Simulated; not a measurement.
# Timings for B8H14: PBE, PBE0 and more

B8H14 has 22 atoms, and is taken here as neutral and with spin multiplicity 3, which need not be its ground state. A run at the PBE0-D4/def2-TZVP level (332 basis functions) needed 26 s, on 4 threads of an Arm Neoverse V2.

Neighbour distances: B–B 1.74 to 1.90 Å, B–H 1.20 to 1.40 Å. Single points, run with an electronic-structure code. Settings: def2-TZVP (332 functions); unrestricted; no search from other starts. Each run used 4 threads of an Arm Neoverse V2.

| Method | Energy (hartree) | Wall time | Notes |
| --- | --- | --- | --- |
| PBE-D4 | −206.77984 | 12 s | started from an earlier run |
| r²SCAN-D4 | −206.97913 | 22 s | started from an earlier run |
| PBE0-D4 | −206.83453 | 26 s |  |

No ratio to PBE-D4 is drawn for r²SCAN-D4 or PBE0-D4, because of different settings or a start from an earlier run.

The PBE0-D4 run was launched with `dft run in.yaml --threads 4 --pin off --events-out ev --progress --plain --max-ram 4787MiB`.

Each time is the wall time of a single run on a shared host, where other jobs can slow it. The times of the program are those of a development build of December 2026. Results belong to these settings; their convergence is not shown here.
